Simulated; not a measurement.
# Timings for Ga2BHO: HF and r²SCAN

Ga2BHO has 5 atoms, and is taken here as neutral and with spin multiplicity 1. A run at the r²SCAN-D4/def2-SVP level (97 basis functions) finished in 1.1 s, on 2 threads of an Intel Xeon Platinum 8488C (Sapphire Rapids). Every run below took under ten seconds.

Neighbour distances: Ga–Ga 2.92 Å, Ga–B 2.39 Å, B–O 1.20 Å. No bond of normal length joins Ga2BO and H, which come within 2.03 Å. Single points, run with an electronic-structure code. Hardware for each run: 2 threads of an Intel Xeon Platinum 8488C (Sapphire Rapids).
- r²SCAN-D4 (def2-SVP, 97 functions; no search from other starts): 1.1 s; energy −3949.73066 hartree, HOMO–LUMO gap 2.39 eV
- HF (STO-3G, 47 functions): 2.3 s; energy −3900.38877 hartree

No cost ratio is given, since the runs differ in settings.

The r²SCAN-D4/def2-SVP run was launched with `dft run input.yaml --threads 2 --pin off --max-ram 4350MiB --events-out events.jsonl --progress --plain --runs-dir runs`.

Times are wall-clock times, each measured once on a shared host, where other jobs can slow it. The program was a development build of December 2026, and later builds may differ in speed. Unless noted, its times include a search for a lower state from other starts. Results belong to these settings; their convergence is not shown here.
